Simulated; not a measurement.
# Timings for SnH5SBr: PBE, CCSD(T) and more

SnH5SBr has 8 atoms, and is taken here as neutral and with spin multiplicity 1. A run at the CCSD(T)/def2-TZVPP level (210 basis functions) finished in 2.1 min, on 4 threads of an Arm Neoverse V1. Every run below took under five minutes.

Neighbour distances: Sn–S 2.43 Å, Sn–H 1.70 Å, Br–H 1.45 Å, S–H 1.34 Å. No bond of normal length joins SnH4S and HBr, which come within 2.26 Å. The geometry need not be a minimum. Single points, computed with an electronic-structure code. Settings: core potential. Hardware for each run: 4 threads of an Arm Neoverse V1.

| Method | Basis | Energy (hartree) | Correlation energy (hartree) | HOMO–LUMO gap (eV) | Wall time | Notes |
| --- | --- | --- | --- | --- | --- | --- |
| BLYP-D4 | def2-TZVPP (210 functions) | −3189.64294 | – | – | 1.6 s |  |
| PBE-D4 | def2-TZVPP (210 functions) | −3189.10746 | – | – | 1.6 s |  |
| B97M-V | def2-TZVPP (210 functions) | −3189.11682 | – | – | 7.5 s |  |
| r²SCAN-D4 | def2-TZVPP (210 functions) | −3189.71132 | – | – | 3.6 s |  |
| B3LYP-D4 | def2-TZVPP (210 functions) | −3189.81170 | – | – | 2.4 s |  |
| PBE0-D4 | def2-TZVPP (210 functions) | −3189.24375 | – | 6.83 | 2.8 s |  |
| ωB97M-V | def2-TZVPP (210 functions) | −3189.43958 | – | – | 8.0 s |  |
| B2PLYP | def2-TZVPP (210 functions) | −3188.94531 | – | – | 4.7 s | 18 frozen orbitals |
| MP2 | def2-QZVPP (391 functions) | −3187.65318 | −1.36283 | – | 15 s | 18 frozen orbitals |
| RPA@PBE | def2-TZVPP (210 functions) | −3187.45178 | −1.27680 | – | 4.2 s | 18 frozen orbitals |
| CCSD(T) | def2-TZVPP (210 functions) | −3187.10659 | −0.87912 | – | 2.1 min | 18 frozen orbitals |

On like hardware and at like settings, B2PLYP/def2-TZVPP took about 2.9 times as long as PBE-D4/def2-TZVPP, RPA@PBE/def2-TZVPP about 2.5 times and CCSD(T)/def2-TZVPP about 76 times. No ratio to PBE-D4/def2-TZVPP is drawn for MP2/def2-QZVPP, since the runs differ in settings.

The CCSD(T)/def2-TZVPP run was launched with `dft run in.yaml --threads 4 --pin off --events-out ev --progress --plain --max-ram 9574MiB`.

Each time is the wall time of a single run on a shared host, where other jobs can slow it. The times of the program are those of a development build of December 2026. Unless noted, its times include a search for a lower state from other starts. The results hold for the settings shown, and need not be converged.
